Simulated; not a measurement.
# SnSi2H6F2 at 11 levels of theory: results, times and hardware

SnSi2H6F2 (SMILES [F][Sn]([F])([SiH3])[SiH3]) has 11 atoms, and is taken here as neutral and with spin multiplicity 1. A run at the CCSD(T)/def2-TZVPP level (280 basis functions) finished in 8.5 min, on 4 threads of an Arm Neoverse V2.

Neighbour distances: Sn–Si 2.57 Å, Sn–F 1.93 Å, Si–H 1.48 Å. Single points, computed with an electronic-structure code. Settings: core potential. Each run used 4 threads of an Arm Neoverse V2.

| Method | Basis | Energy (hartree) | Correlation energy (hartree) | HOMO–LUMO gap (eV) | Dipole (D) | Wall time | Notes |
| --- | --- | --- | --- | --- | --- | --- | --- |
| BLYP-D4 | def2-TZVPP (280 functions) | −996.69946 | – | 4.75 | – | 3.1 s |  |
| revPBE-D4 | def2-TZVPP (280 functions) | −996.63862 | – | 4.84 | – | 3.1 s |  |
| B97M-V | def2-TZVPP (280 functions) | −996.54206 | – | 5.29 | – | 14 s |  |
| r²SCAN-D4 | def2-TZVPP (280 functions) | −996.70827 | – | 5.30 | 3.99 | 7.5 s | also forces |
| HSE06-D4 | def2-TZVPP (280 functions) | −996.30999 | – | 5.92 | – | 6.0 s |  |
| PBE0-D4 | def2-TZVPP (280 functions) | −996.33398 | – | 6.67 | – | 5.5 s |  |
| r²SCAN0-D4 | def2-TZVPP (280 functions) | −996.64295 | – | 6.94 | – | 8.5 s |  |
| B2PLYP | def2-TZVPP (280 functions) | −996.19982 | – | – | – | 9.5 s | 16 frozen orbitals |
| MP2 | def2-QZVPP (516 functions) | −995.16128 | −1.35945 | – | – | 32 s | 16 frozen orbitals |
| RPA@PBE | def2-TZVPP (280 functions) | −995.40027 | −1.71985 | – | – | 9.0 s | 16 frozen orbitals |
| CCSD(T) | def2-TZVPP (280 functions) | −994.92009 | −1.14909 | – | – | 8.5 min | 16 frozen orbitals |

With matching settings and hardware, B2PLYP/def2-TZVPP took about 3.1 times as long as BLYP-D4/def2-TZVPP, RPA@PBE/def2-TZVPP about 2.9 times and CCSD(T)/def2-TZVPP about 170 times. No ratio to BLYP-D4/def2-TZVPP is drawn for r²SCAN-D4/def2-TZVPP or MP2/def2-QZVPP, since the runs differ in settings.

The CCSD(T)/def2-TZVPP run was launched with `dft run in.yaml --threads 4 --pin off --events-out ev --progress --plain --max-ram 11315MiB`.

Times are wall-clock times, each measured once on a shared host, where other jobs can slow it. The times of the program are those of a development build of December 2026. Unless noted, its times include a search for a lower state from other starts. Results belong to these settings; their convergence is not shown here.
